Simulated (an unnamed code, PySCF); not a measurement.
# C4H8F at 3 levels of theory: results, times and hardware

C4H8F (SMILES CCC[CH]F) has 13 atoms, and is taken here as neutral and with spin multiplicity 2.

Neighbour distances: C–F 1.35 Å, C–C 1.47 to 1.55 Å, C–H 1.08 to 1.09 Å. Single points, run with the unnamed code. Settings: unrestricted. Each run used 2 threads of an AMD EPYC (Zen 3).
- r²SCAN-D4 (def2-SVP, 110 functions; no search from other starts): 8.4 s; energy −256.68524 hartree
- HF (STO-3G, 33 functions): 1.1 s; energy −252.28081 hartree

No ratio is drawn from the two times, since the runs differ in settings.

Neighbour distances: C–F 1.35 Å, C–C 1.47 to 1.55 Å, C–H 1.08 to 1.09 Å. Single point, computed with PySCF 2.14.0 (with in-house routines). Settings: def2-TZVP (203 functions); unrestricted; density fitting. M06-2X result: energy −257.00299 hartree, dipole 1.74 D.

The r²SCAN-D4/def2-SVP run was launched with `dft run input.yaml --threads 2 --pin off --max-ram 4350MiB --events-out events.jsonl --progress --plain --runs-dir runs`.

Each time is the wall time of a single run on a host shared with other jobs, which makes it rough. The unnamed code was a development build of December 2026, and later builds may differ in speed. Unless noted, its times include a search for a lower state from other starts. The results hold for the settings shown, and need not be converged.
